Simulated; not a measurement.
# CH5OSi at 6 levels of theory: results, times and hardware

CH5OSi has 8 atoms, and is taken here with a charge of +1 and with spin multiplicity 1. A run at the CCSD(T)/def2-TZVPP level (174 basis functions) took 8.5 s, on 2 threads of an AMD EPYC 9R45 (Zen 5). Every run below took under ten seconds.

Neighbour distances include: Si–C 1.94 Å, C–O 1.26 Å, Si–H 1.48 Å, O–H 0.98 Å. Single points, run with an electronic-structure code. Settings: def2-TZVPP (174 functions). Each run used 2 threads of an AMD EPYC 9R45 (Zen 5).

| Method | Energy (hartree) | Correlation energy (hartree) | HOMO–LUMO gap (eV) | Wall time | Notes |
| --- | --- | --- | --- | --- | --- |
| PBE-D4 | −405.26752 | – | – | 0.70 s |  |
| r²SCAN-D4 | −405.46063 | – | – | 1.1 s |  |
| B3LYP-D4 | −405.58480 | – | – | 0.85 s |  |
| PBE0-D4 | −405.29953 | – | 6.60 | 0.85 s |  |
| ωB97M-V | −405.48020 | – | – | 2.2 s |  |
| CCSD(T) | −404.88893 | −0.55544 | – | 8.5 s | 7 frozen orbitals |

With matching settings and hardware, ωB97M-V took about 2.1 times as long as r²SCAN-D4, and CCSD(T) about 8.1 times. No ratio to r²SCAN-D4 is drawn for B3LYP-D4 or PBE0-D4, because of a very short run.

The CCSD(T) run was launched with `dft run in.yaml --threads 2 --pin off --events-out ev --progress --plain --max-ram 4352MiB`.

Each time is the wall time of a single run on a shared host, where other jobs can slow it. The times of the program are those of a development build of December 2026. Unless noted, its times include a search for a lower state from other starts. Results belong to these settings; their convergence is not shown here.
